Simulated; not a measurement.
# Si3HOF: results and run times by method

Si3HOF (SMILES O=[Si]=[Si]=[SiH]F) has 6 atoms, and is taken here as neutral and with spin multiplicity 1. A run at the r²SCAN-D4/def2-SVP level (87 basis functions) took 1.7 s, on 1 thread of an Intel Xeon 6975P-C (Granite Rapids). Every run below took under ten seconds.

Neighbour distances: Si–Si 2.22 to 2.23 Å, Si–F 1.64 Å, Si–O 1.51 Å, Si–H 1.47 Å. Single points, run with an electronic-structure code. Hardware for each run: 1 thread of an Intel Xeon 6975P-C (Granite Rapids).

| Method | Basis | Energy (hartree) | HOMO–LUMO gap (eV) | Wall time | Notes |
| --- | --- | --- | --- | --- | --- |
| r²SCAN-D4 | def2-SVP (87 functions) | −1043.56197 | 2.56 | 1.7 s | no search from other starts |
| HF | STO-3G (38 functions) | −1029.07001 | – | 0.22 s |  |

No ratio is drawn from the two times, since the runs differ in settings.

The r²SCAN-D4/def2-SVP run was launched with `dft run input.yaml --threads 1 --pin off --max-ram 2610MiB --events-out events.jsonl --progress --plain --runs-dir runs`.

Each time is the wall time of a single run on a host shared with other jobs, which makes it rough. The times of the program are those of a development build of December 2026. Unless noted, its times include a search for a lower state from other starts. Results belong to these settings; their convergence is not shown here.
